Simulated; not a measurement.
# Timings for BH3OClF: PBE and PBE0

BH3OClF has 7 atoms, and is taken here as neutral and with spin multiplicity 1. A geometry optimisation at the PBE0/def2-SVP level (75 basis functions) needed 28 s, on 1 thread of an Intel Xeon Platinum 8259CL (Cascade Lake).

Neighbour distances at the start: B–Cl 1.75 Å, B–F 1.32 Å, O–H 0.96 to 0.98 Å, B–H 1.20 Å. No bond of normal length joins BHClF and H2O, which come within 2.13 Å. Geometry optimisation, run with an electronic-structure code. Settings: def2-SVP (75 functions). PBE0 took 28 s on 1 thread of an Intel Xeon Platinum 8259CL (Cascade Lake). Result: energy −661.36400 hartree, dipole 4.35 D.

Neighbour distances at the start: B–Cl 1.83 Å, B–F 1.32 Å, O–H 0.98 to 0.99 Å, B–H 1.21 Å. No bond of normal length joins BHClF and H2O, which come within 2.57 Å. Geometry optimisation, run with an electronic-structure code. Settings: def2-SVP (75 functions). PBE-D4 took 22 s on 1 thread of an Arm Neoverse V1. Result: energy −661.31960 hartree, dipole 3.96 D.

The PBE0 run was launched with `dft run input.yaml --threads 1 --pin off --max-ram 2048MiB --backend cpu --events-out ev --progress --plain --runs-dir out`.

Times are wall-clock times, each measured once on a shared host, where other jobs can slow it. The times of the program are those of a development build of December 2026. Unless noted, its times include a search for a lower state from other starts. The results hold for the settings shown, and need not be converged.
